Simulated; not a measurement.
Timings for Co12CuSi24: LDA, r²SCAN and more

The system is a supercell of composition Co12CuSi24. A run at the r²SCAN level (37 atoms, 3×3×2 k mesh) needed 31 s, on 8 threads of an Intel Xeon 6975P-C (Granite Rapids). Every run below took under a minute.

Cell: 37 atoms, edges of 7.581, 7.581 and 11.371 Å, angles of 60°, 12.49 Å³ per atom. Single points with forces, run with an electronic-structure code. Settings: a 3×3×2 k mesh; no spin polarisation. Hardware for each run: 8 threads of an Intel Xeon 6975P-C (Granite Rapids).

Method  Basis                         Gap (eV)  Largest force (eV/Å)  Wall time
LDA     PAW (an earlier set), 420 eV  none      0.074                 11 s
PBEsol  PAW (an earlier set), 420 eV  none      0.053                 11 s
r²SCAN  PAW (an earlier set), 500 eV  none      0.080                 31 s

No ratio to LDA is drawn for r²SCAN, since the runs differ in settings.

The r²SCAN run was launched with:
    dft run input.yaml --threads 8 --pin off --max-ram 18841MiB --backend cpu --events-out ev --progress --plain --runs-dir out

Each time is the wall time of a single run on a host shared with other jobs, which makes it rough. The program was a development build of December 2026, and later builds may differ in speed. The results hold for the settings shown, and need not be converged.
